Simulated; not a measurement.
Timings for RuCu34: LDA, r²SCAN and more

The system is a supercell of composition RuCu34. A run at the r²SCAN level (35 atoms, 3×3×2 k mesh) finished in 9.8 s, on one NVIDIA H100 GPU and 2 threads of an AMD EPYC 7R13 (Zen 3). Every run below took under a minute.

Cell: 35 atoms, edges of 7.701, 7.701 and 10.268 Å, angles of 60°, 12.30 Å³ per atom. Single points with forces, computed with an electronic-structure code. Settings: a 3×3×2 k mesh; no spin polarisation. Each run used one NVIDIA H100 GPU and 2 threads of an AMD EPYC 7R13 (Zen 3).

Method  Basis                         Gap (eV)  Largest force (eV/Å)  Wall time
LDA     PAW (an earlier set), 420 eV  none      0.072                 20 s
PBEsol  PAW (an earlier set), 420 eV  none      0.043                 7.7 s
r²SCAN  PAW (an earlier set), 500 eV  none      0.046                 9.8 s

No ratio to LDA is drawn for r²SCAN, since the runs differ in settings.

Times are wall-clock times, each measured once on a shared host, where other jobs can slow it. Other jobs may have used the GPU too. The times of the program are those of a development build of December 2026. Results belong to these settings; their convergence is not shown here.
